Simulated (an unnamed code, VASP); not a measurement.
# SiO2 at 3 levels of theory: results, times and hardware

The system is a periodic cell of composition SiO2. A run at the HSE06 level (36 atoms, 1×2×2 k mesh) needed 54 s in the unnamed code, on 8 threads of an AMD EPYC 7R43 (Zen 3).

Cell: 36 atoms, space group P4_12_12, edges of 11.362, 7.186 and 7.094 Å, angles of 90°, 90° and 108.4°, 15.27 Å³ per atom. Single points with forces, run with the unnamed code. Settings: a 1×2×2 k mesh; no spin polarisation.

| Method | Basis | Gap (eV) | Largest force (eV/Å) | Wall time | Hardware |
| --- | --- | --- | --- | --- | --- |
| PBE | PAW (an earlier set), 420 eV | 5.52 | 0.001 | 6.2 s | 8 threads, AMD EPYC 7R43 (Zen 3) |
| r²SCAN | PAW (an earlier set), 500 eV | 6.14 | 0.254 | 8.4 s | 8 threads, AMD EPYC 7R43 (Zen 3) |
| HSE06 | PAW (an earlier set), 420 eV | 7.29 | 0.303 | 54 s | 8 threads, AMD EPYC 7R43 (Zen 3) |
| HSE06 | PAW (an earlier set), 420 eV | 7.29 | 0.303 | 14 s | 1 × NVIDIA H100 + 4 threads, AMD EPYC 7R13 (Zen 3) |

No ratio to PBE is drawn for r²SCAN, HSE06 (CPU) or HSE06 (GPU), since the runs differ in hardware or settings. From PBE to HSE06 (CPU) the gap goes from 5.52 to 7.29 eV.

The cell is the same as above. Single points with forces and stress, run with VASP 6.6.1. Settings: a 1×2×2 k mesh; no spin polarisation; symmetry off. Each one ran with 1 MPI rank on an Intel Xeon.

| Method | Basis | Gap (eV) | Pressure (GPa) | Largest force (eV/Å) | Notes |
| --- | --- | --- | --- | --- | --- |
| PBE | PAW (O, Si), 600 eV | 5.51 | −0.2 | 0.023 |  |
| r²SCAN | PAW (O, Si), 660 eV | 6.14 | −4.5 | 0.265 |  |
| HSE06 | PAW (O, Si), 520 eV | 7.29 | −4.5 | 0.327 | PRECFOCK = Fast; also fields on a grid |

The HSE06 (unnamed code, CPU) run was launched with `dft run input.yaml --threads 8 --pin off --max-ram 19783MiB --backend cpu --events-out ev --progress --plain --runs-dir out`.

Each time is the wall time of a single run on a host shared with other jobs, which makes it rough. Other jobs may have used the GPU too. The times of the unnamed code are those of a development build of December 2026. Gaps are read on the k mesh, which can miss the band edges. Results belong to these settings; their convergence is not shown here.
